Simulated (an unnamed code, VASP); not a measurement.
The cost of calculations on Li8TiO6

The system is a periodic cell of composition Li8TiO6. A run at the r²SCAN level (30 atoms, 5×5×3 k mesh) needed 83 min in VASP, with 1 MPI rank on an Intel Xeon Platinum 8259CL (Cascade Lake).

Starting cell: 30 atoms, space group P6_3cm, edges of 5.515, 5.515 and 10.674 Å, angles of 90°, 90° and 120°, 9.37 Å³ per atom. Relaxation of the atoms, computed with the unnamed code. Further output: populations, fields on a grid and field gradients. Settings: plane waves to 420 eV with PAW; a 5×5×3 k mesh; no spin polarisation. PBE result: gap 4.14 eV.

Cell: 30 atoms, space group P6_3cm, edges of 5.515, 5.515 and 10.674 Å, angles of 90°, 90° and 120°, 9.37 Å³ per atom. Single point with forces, stress and field gradients, run with VASP 6.6.1. Settings: plane waves to 520 eV with PAW (Li_sv, O, Ti_sv); a 5×5×3 k mesh; no spin polarisation. r²SCAN took 83 min with 1 MPI rank on an Intel Xeon Platinum 8259CL (Cascade Lake). Result: gap 4.56 eV, largest force 0.067 eV/Å.

The time of r²SCAN includes a first step with PBE, which took 14 min.

Each step of the r²SCAN run was launched with:
    mpirun -np 1 vasp_std > vasp.out

Times are wall-clock times, each measured once on a host shared with other jobs, which makes it rough. The unnamed code was a development build of December 2026. Gaps are read on the k mesh, which can miss the band edges. The results hold for the settings shown, and need not be converged.
